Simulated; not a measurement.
# What PBE and HSE06 cost for In2O3

The system is a periodic cell of composition In2O3. A run at the HSE06 level (80 atoms, 1×1×1 k mesh) needed 9.6 min, on 7 threads of an Arm Neoverse V2. Every run below took under ten minutes.

Cell: 80 atoms, space group Ia-3, edges of 10.161 Å, angles of 90°, 13.12 Å³ per atom. Single points with forces, populations and analysis of states, computed with an electronic-structure code. Settings: no spin polarisation.

| Method | Basis | k mesh | Gap (eV) | Largest force (eV/Å) | Wall time | Hardware | Notes |
| --- | --- | --- | --- | --- | --- | --- | --- |
| LDA | PAW, 420 eV | 1×1×1 shifted | 2.11 | 0.084 | 18 s | 1 × NVIDIA H100 + 2 threads, AMD EPYC 7R13 (Zen 3) | symmetry off |
| PBE | PAW, 420 eV | 1×1×1 shifted | 2.22 | 0.088 | 20 s | 1 × NVIDIA H100 + 2 threads, AMD EPYC 7R13 (Zen 3) | symmetry off |
| r²SCAN | PAW, 500 eV | 1×1×1 | 1.64 | 0.064 | 32 s | 7 threads, Arm Neoverse V2 |  |
| HSE06 | PAW, 420 eV | 1×1×1 | 2.62 | 0.035 | 9.6 min | 7 threads, Arm Neoverse V2 |  |
| PBE0 | PAW, 420 eV | 1×1×1 shifted | 4.37 | 0.029 | 80 s | 1 × NVIDIA H100 + 2 threads, AMD EPYC 7R13 (Zen 3) | symmetry off |

No ratio to PBE is drawn for r²SCAN, HSE06 or PBE0, because of different hardware or settings or a GPU on a shared host. From PBE to PBE0 the gap goes from 2.22 to 4.37 eV.

The starting cell is the same as above. Relaxation of the atoms, run with an electronic-structure code. Further output: populations and analysis of states. Settings: plane waves to 420 eV with PAW; a 1×1×1 k mesh; no spin polarisation. HSE06 took 36 s on one NVIDIA GB300 GPU and 8 threads of an Arm Neoverse V2. Result: gap 2.63 eV.

The HSE06 (relaxation) run was launched with `dft run in.yaml --threads 8 --pin off --max-ram 118750MiB --runs-dir r --events-out ev --progress --plain --backend cuda --devices 0,`.

Times are wall-clock times, each measured once on a host shared with other jobs, which makes it rough. Other jobs may have used the GPU too. The program was a development build of December 2026, and later builds may differ in speed. Gaps are read on the k mesh, which can miss the band edges. Results belong to these settings; their convergence is not shown here.
